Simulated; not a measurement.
# What PBE and HSE06 cost for AlSi11HO24

The system is a supercell of composition AlSi11HO24 with a charge of +1 per cell. A run at the HSE06 level (37 atoms, 1×1×1 shifted k mesh) finished in 67 s, on 8 threads of an Arm Neoverse V2, building on an earlier run.

Cell: 37 atoms, edges of 7.454, 7.454 and 10.042 Å, angles of 70.3°, 70.3° and 71.4°, 13.00 Å³ per atom. Single points with forces, run with an electronic-structure code. Settings: a 1×1×1 shifted k mesh; spin-polarised; total moment held. Each run used 8 threads of an Arm Neoverse V2.
- PBE (plane waves to 550 eV with PAW (an earlier set)): 11 s; gap 0.16 eV, largest force 0.030 eV/Å, net moment 1.00 μB
- r²SCAN (plane waves to 500 eV with PAW (an earlier set)): 12 s; gap 0.22 eV, largest force 0.409 eV/Å, net moment 1.00 μB
- HSE06 (plane waves to 420 eV with PAW (an earlier set); started from an earlier run; also populations, field gradients and analysis of states): 67 s; gap 0.79 eV, largest force 1.255 eV/Å, net moment 1.00 μB

No ratio to PBE is drawn for r²SCAN or HSE06, since the runs differ in settings. At one k point in this cell, the results of HSE06 may be off.

The HSE06 run was launched with `dft run input.yaml --threads 8 --pin off --max-ram 19783MiB --backend cpu --events-out ev --progress --plain --runs-dir out`.

Each time is the wall time of a single run on a shared host, where other jobs can slow it. The times of the program are those of a development build of December 2026. With spin, its times can include a search for a lower state. Gaps lie between the cell's highest filled and lowest empty level on the k mesh. The 1×1×1 mesh is coarse, and a denser one would cost more. Results belong to these settings; their convergence is not shown here.
